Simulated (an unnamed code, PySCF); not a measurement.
# C5H12Si: results and run times by method

C5H12Si (SMILES C=C(C)[SiH](C)C) has 18 atoms, and is taken here as neutral and with spin multiplicity 1. A TDDFT calculation at the PBE0/def2-SVPD level (220 basis functions) took 69 s in PySCF, on 1 thread of an Arm Neoverse N1.

Neighbour distances: Si–C 1.90 to 1.91 Å, C–C 1.33 to 1.50 Å, Si–H 1.47 Å, C–H 1.08 to 1.09 Å. TDDFT calculation with polarisability, computed with PySCF 2.14.0 (with in-house routines). Settings: def2-SVPD (220 functions); density fitting. PBE0 (8 singlets and 3 triplets) took 69 s on 1 thread of an Arm Neoverse N1. Result: lowest singlet excitation 6.67 eV, HOMO–LUMO gap 7.46 eV.

Neighbour distances at the start: Si–C 1.82 to 1.89 Å, C–C 1.36 to 1.47 Å, Si–H 1.52 Å, C–H 1.04 to 1.15 Å. Geometry optimisation, run with the unnamed code. Settings: 6-31G (82 functions), HF. Result: energy −485.12830 hartree, dipole 0.70 D.

Each time is the wall time of a single run on a shared host, where other jobs can slow it. The results hold for the settings shown, and need not be converged.
